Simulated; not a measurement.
# Timings for MoPd4: PBE and r²SCAN

The system is a crystal of composition MoPd4. A relaxation of cell and atoms at the r²SCAN level (5 atoms, 6×6×6 k mesh) took 11 s, on 4 threads of an AMD EPYC 9R45 (Zen 5). Every run below took under ten minutes.

Starting cell: 5 atoms, space group R-3m, edges of 11.535 Å, angles of 13.9°, 15.46 Å³ per atom. Relaxations of cell and atoms, computed with an electronic-structure code. Settings: no spin polarisation.
- PBE (plane waves to 420 eV with PAW; 18×18×18 mesh): 9.8 min on 1 thread of an Arm Neoverse V1; relaxed volume 15.33 Å³/atom, no gap
- r²SCAN (plane waves to 500 eV with PAW; 6×6×6 mesh): 11 s on 4 threads of an AMD EPYC 9R45 (Zen 5); relaxed volume 14.92 Å³/atom, no gap

No cost ratio is given, since the runs differ in hardware and settings.

The r²SCAN run was launched with `dft run input.yaml --threads 4 --pin off --max-ram 10240MiB --backend cpu --events-out ev --progress --plain --runs-dir out`.

Times are wall-clock times, each measured once on a shared host, where other jobs can slow it. The times of the program are those of a development build of December 2026. The results hold for the settings shown, and need not be converged.
